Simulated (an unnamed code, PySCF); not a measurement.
How long does CCSD(T) take for C3H10SSi3?

C3H10SSi3 (SMILES C=C1C[SiH2]S[SiH2][SiH2]1) has 17 atoms, and is taken here as neutral and with spin multiplicity 1. A run at the CCSD(T)/def2-SVP level (164 basis functions) finished in 27 s in the unnamed code, on 4 threads of an AMD EPYC 7R43 (Zen 3).

Neighbour distances include: Si–S 2.17 Å, Si–Si 2.36 Å, Si–C 1.89 to 1.91 Å, C–C 1.34 to 1.51 Å. Single points, computed with the unnamed code. Each run used 4 threads of an AMD EPYC 7R43 (Zen 3).

Method   Basis                       Energy (hartree)  Correlation energy (hartree)  Wall time  Notes
MP2      def2-TZVPP (401 functions)  −1384.91782       −1.03290                      12 s       23 frozen orbitals
CCSD(T)  def2-SVP (164 functions)    −1384.26007       −0.94939                      27 s       23 frozen orbitals

No ratio is drawn from the two times, since the runs differ in settings.

Another geometry was used too. Neighbour distances include: Si–S 2.14 to 2.17 Å, Si–Si 2.32 Å, Si–C 1.89 to 1.91 Å, C–C 1.33 to 1.50 Å. NMR calculation with field gradients, computed with PySCF 2.14.0 (with in-house routines). Settings: pcSseg-1 (197 functions); density fitting; PBE0. Result: mean C shielding 81.7 ppm, mean H shielding 27.29 ppm, HOMO–LUMO gap 6.03 eV.

Another geometry was used too. Neighbour distances include: Si–S 2.14 to 2.17 Å, Si–Si 2.32 Å, Si–C 1.90 to 1.91 Å, C–C 1.33 to 1.50 Å. Single point, run with the unnamed code. Settings: def2-SVP (164 functions); no search from other starts. r²SCAN-D4 took 2.0 s on 4 threads of an AMD EPYC 7R43 (Zen 3). Result: energy −1386.38114 hartree.

The CCSD(T)/def2-SVP run was launched with:
    dft run input.yaml --threads 4 --pin off --max-ram 7830MiB --events-out events.jsonl --progress --plain --runs-dir runs

Times are wall-clock times, each measured once on a host shared with other jobs, which makes it rough. The unnamed code was a development build of December 2026, and later builds may differ in speed. Unless noted, its times include a search for a lower state from other starts. The results hold for the settings shown, and need not be converged.
